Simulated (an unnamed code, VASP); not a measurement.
# Timings for PdCu: PBE, HSE06 and more

The system is a crystal of composition PdCu. A run at the HSE06 level (2 atoms, 6×6×4 k mesh) needed 26 s in the unnamed code, on one NVIDIA H100 GPU and 2 threads of an AMD EPYC 7R13 (Zen 3).

Cell: 2 atoms, space group Cmmm, edges of 2.670, 2.670 and 4.188 Å, angles of 90°, 90° and 110.7°, 13.96 Å³ per atom. Single points with forces and stress, computed with the unnamed code. Settings: no spin polarisation.

| Method | Basis | k mesh | Gap (eV) | Pressure (GPa) | Wall time | Hardware |
| --- | --- | --- | --- | --- | --- | --- |
| PBE | PAW, 420 eV | 8×8×4 | none | 0.2 | 1.9 s | 1 thread, Arm Neoverse V2 |
| r²SCAN | PAW, 500 eV | 11×11×7 | none | −5.4 | 6.7 s | 2 threads, Arm Neoverse V1 |
| HSE06 | PAW, 420 eV | 6×6×4 | none | −2.3 | 26 s | 1 × NVIDIA H100 + 2 threads, AMD EPYC 7R13 (Zen 3) |
| PBE0 | PAW, 420 eV | 6×6×4 | none | −2.2 | 22 s | 1 × NVIDIA H100 + 2 threads, AMD EPYC 7R13 (Zen 3) |

No ratio to PBE is drawn for r²SCAN, HSE06 or PBE0, since the runs differ in hardware and settings.

The cell is the same as above. Single points with forces and stress, computed with VASP 6.6.1. Settings: no spin polarisation.

| Method | Basis | k mesh | Gap (eV) | Pressure (GPa) |
| --- | --- | --- | --- | --- |
| PBEsol | PAW (Cu, Pd), 600 eV | 18×18×12 | none | −8.3 |
| r²SCAN | PAW (Cu, Pd), 520 eV | 18×18×12 | none | −4.9 |
| PBE0 | PAW (Cu, Pd), 520 eV | 6×6×4 | none | −2.2 |

Each step of the PBE0 (VASP) run was launched with `mpirun -np 1 vasp_std > vasp.out`.

Times are wall-clock times, each measured once on a shared host, where other jobs can slow it. Other jobs may have used the GPU too. The times of the unnamed code are those of a development build of December 2026. Results belong to these settings; their convergence is not shown here.
